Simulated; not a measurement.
How long does CCSD(T) take for Cs2H?

Cs2H has 3 atoms, and is taken here as neutral and with spin multiplicity 4, which need not be its ground state. A run at the CCSD(T)/def2-TZVPP level (86 basis functions) needed 1.8 s, on 4 threads of an Arm Neoverse V2, building on an earlier run. Every run below took under a minute.

No bond of normal length joins Cs, Cs and H, which come within 3.72 Å. Single points, run with an electronic-structure code. Settings: unrestricted; core potential; started from an earlier run. Each run used 4 threads of an Arm Neoverse V2.

Method     Basis                      Energy (hartree)  Correlation energy (hartree)  Wall time  Notes
LDA        def2-TZVP (64 functions)   −40.62012         –                             0.50 s     no search from other starts
PBE-D4     def2-TZVP (64 functions)   −40.81757         –                             0.95 s     no search from other starts
r²SCAN-D4  def2-TZVP (64 functions)   −40.79956         –                             2.3 s      no search from other starts
BHLYP-D4   def2-TZVP (64 functions)   −40.70547         –                             1.1 s      no search from other starts
PBE0-D4    def2-TZVP (64 functions)   −40.80176         –                             4.7 s
ωB97M-V    def2-TZVP (64 functions)   −40.62025         –                             14 s       no search from other starts
B2PLYP     def2-TZVP (64 functions)   −40.61208         –                             1.4 s      no frozen orbitals; no search from other starts
MP2        def2-TZVP (64 functions)   −40.41238         −0.21069                      0.20 s     no frozen orbitals; no search from other starts
RPA@PBE    def2-TZVP (64 functions)   −40.54363         −0.34914                      1.2 s      no frozen orbitals; no search from other starts
CCSD(T)    def2-TZVPP (86 functions)  −40.51982         −0.31804                      1.8 s      no frozen orbitals; no search from other starts

No ratio to PBE-D4/def2-TZVP is drawn for the higher levels, because of different settings or a start from an earlier run.

The CCSD(T)/def2-TZVPP run was launched with:
    dft run in.yaml --threads 4 --pin off --events-out ev --progress --plain --max-ram 3916MiB

Times are wall-clock times, each measured once on a host shared with other jobs, which makes it rough. The program was a development build of December 2026, and later builds may differ in speed. Unless noted, its times include a search for a lower state from other starts. The results hold for the settings shown, and need not be converged.
